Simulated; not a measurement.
# How long does HSE06 take for Li14Nb16AlO48?

The system is a supercell of composition Li14Nb16AlO48 with a charge of +1 per cell. A run at the HSE06 level (79 atoms, 1×1×1 k mesh) needed 75 s, on 8 threads of an Arm Neoverse V2. Every run below took under five minutes.

Cell: 79 atoms, edges of 11.101 Å, angles of 55.7°, 11.04 Å³ per atom. Single points with forces, computed with an electronic-structure code. Settings: no spin polarisation. Each one ran with 8 threads of an Arm Neoverse V2.
- PBE (plane waves to 420 eV with PAW (an earlier set); 1×1×1 shifted mesh): 8.8 s; gap 3.49 eV, largest force 0.138 eV/Å
- r²SCAN (plane waves to 500 eV with PAW (an earlier set); 1×1×1 mesh): 9.4 s; gap 3.85 eV, largest force 0.177 eV/Å
- HSE06 (plane waves to 420 eV with PAW (an earlier set); 1×1×1 mesh): 75 s; gap 4.90 eV, largest force 0.545 eV/Å

No ratio to PBE is drawn for r²SCAN or HSE06, since the runs differ in settings.

The HSE06 run was launched with `dft run input.yaml --threads 8 --pin off --max-ram 18841MiB --backend cpu --events-out ev --progress --plain --runs-dir out`.

Times are wall-clock times, each measured once on a host shared with other jobs, which makes it rough. The program was a development build of December 2026, and later builds may differ in speed. Gaps lie between the cell's highest filled and lowest empty level on the k mesh. The 1×1×1 mesh is coarse, and a denser one would cost more. The results hold for the settings shown, and need not be converged.
